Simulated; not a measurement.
# What LDA and r²SCAN cost for Ru36C

The system is a supercell of composition Ru36C. A run at the r²SCAN level (37 atoms, 2×2×2 k mesh) finished in 6.9 s, on one NVIDIA H100 GPU and 2 threads of an AMD EPYC 7R13 (Zen 3). Every run below took under ten seconds.

Cell: 37 atoms, edges of 8.168, 8.168 and 8.574 Å, angles of 90°, 90° and 120°, 13.39 Å³ per atom. Single points with forces, computed with an electronic-structure code. Settings: a 2×2×2 k mesh; no spin polarisation. Hardware for each run: one NVIDIA H100 GPU and 2 threads of an AMD EPYC 7R13 (Zen 3).
- LDA (plane waves to 420 eV with PAW (an earlier set)): 5.7 s; no gap, largest force 0.062 eV/Å
- PBEsol (plane waves to 420 eV with PAW (an earlier set)): 5.9 s; no gap, largest force 0.039 eV/Å
- r²SCAN (plane waves to 500 eV with PAW (an earlier set)): 6.9 s; no gap, largest force 0.087 eV/Å

No ratio to LDA is drawn for r²SCAN, since the runs differ in settings.

Each time is the wall time of a single run on a shared host, where other jobs can slow it. Other jobs may have used the GPU too. The times of the program are those of a development build of December 2026. The results hold for the settings shown, and need not be converged.
